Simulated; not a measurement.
# Timings for Li2In2GeSe6: r²SCAN, HSE06 and more

The system is a periodic cell of composition Li2In2GeSe6. A run at the HSE06 level (22 atoms, 2×2×2 k mesh) took 6.2 min, on 6 threads of an Intel Xeon 6975P-C (Granite Rapids).

Cell: 22 atoms, space group Cc, edges of 7.454, 7.454 and 12.789 Å, angles of 107°, 107° and 60.7°, 26.49 Å³ per atom. Single points with forces, stress, DOS, Bader charges, populations and fields on a grid, computed with an electronic-structure code. Settings: no spin polarisation. Each one ran with 6 threads of an Intel Xeon 6975P-C (Granite Rapids).

| Method | Basis | k mesh | Gap (eV) | Pressure (GPa) | Largest force (eV/Å) | Wall time | Notes |
| --- | --- | --- | --- | --- | --- | --- | --- |
| r²SCAN | PAW (an earlier set), 500 eV | 4×4×4 | 1.66 | 0.0 | 0.010 | 2.9 min | also bands on a path |
| HSE06 | PAW (an earlier set), 420 eV | 2×2×2 | 2.19 | 0.0 | 0.122 | 6.2 min | also bands on a path |
| PBE0 | PAW (an earlier set), 420 eV | 2×2×2 | 2.87 | −0.1 | 0.134 | 2.6 min |  |

No ratio to r²SCAN is drawn for HSE06 or PBE0, since the runs differ in settings.

Starting cell: 22 atoms, space group Cc, edges of 7.372, 7.372 and 12.670 Å, angles of 107°, 107° and 60.7°, 25.68 Å³ per atom. Relaxation of cell and atoms, computed with an electronic-structure code. Settings: plane waves to 500 eV with PAW (an earlier set); a 4×4×2 k mesh; no spin polarisation. r²SCAN took 3.0 min on 6 threads of an Intel Xeon 6975P-C (Granite Rapids). Result: relaxed volume 26.49 Å³/atom, gap 1.66 eV.

The HSE06 run was launched with `dft run input.yaml --threads 6 --pin off --max-ram 14336MiB --backend cpu --events-out ev --progress --plain --runs-dir out`.

Each time is the wall time of a single run on a host shared with other jobs, which makes it rough. The program was a development build of December 2026, and later builds may differ in speed. Gaps are read on the k mesh, which can miss the band edges. The results hold for the settings shown, and need not be converged.
